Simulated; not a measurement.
# The cost of calculations on C14H6F6O3

C14H6F6O3 (SMILES FC(F)(F)c1ccc(-c2ccc(-c3ccc(C(F)(F)F)o3)o2)o1) has 29 atoms, and is taken here as neutral and with spin multiplicity 1. A run at the PBE0-D4/def2-TZVP level (749 basis functions) finished in 3.5 s, on one NVIDIA H100 GPU and 2 threads of an AMD EPYC 7R13 (Zen 3), building on an earlier run.

Neighbour distances: C–F 1.34 Å, C–O 1.36 Å, C–C 1.37 to 1.49 Å, C–H 1.09 Å. Single points, run with an electronic-structure code. Settings: def2-TZVP (749 functions); no search from other starts; density fitting; started from an earlier run. Hardware for each run: one NVIDIA H100 GPU and 2 threads of an AMD EPYC 7R13 (Zen 3).
- PBE-D4 (also forces): 5.5 s; energy −1360.95963 hartree, HOMO–LUMO gap 2.44 eV, dipole 2.77 D
- r²SCAN-D4: 5.0 s; energy −1361.73692 hartree, HOMO–LUMO gap 2.60 eV
- PBE0-D4: 3.5 s; energy −1360.96556 hartree, HOMO–LUMO gap 3.94 eV

No ratio to PBE-D4 is drawn for r²SCAN-D4 or PBE0-D4, since the runs differ in settings.

The PBE0-D4 run was launched with `dft run in.yaml --threads 2 --pin off --events-out ev --progress --plain --max-ram 20480MiB --backend cuda --devices 0, --max-vram 18GiB`.

Each time is the wall time of a single run on a shared host, where other jobs can slow it. Other jobs may have used the GPU too. The program was a development build of December 2026, and later builds may differ in speed. The results hold for the settings shown, and need not be converged.
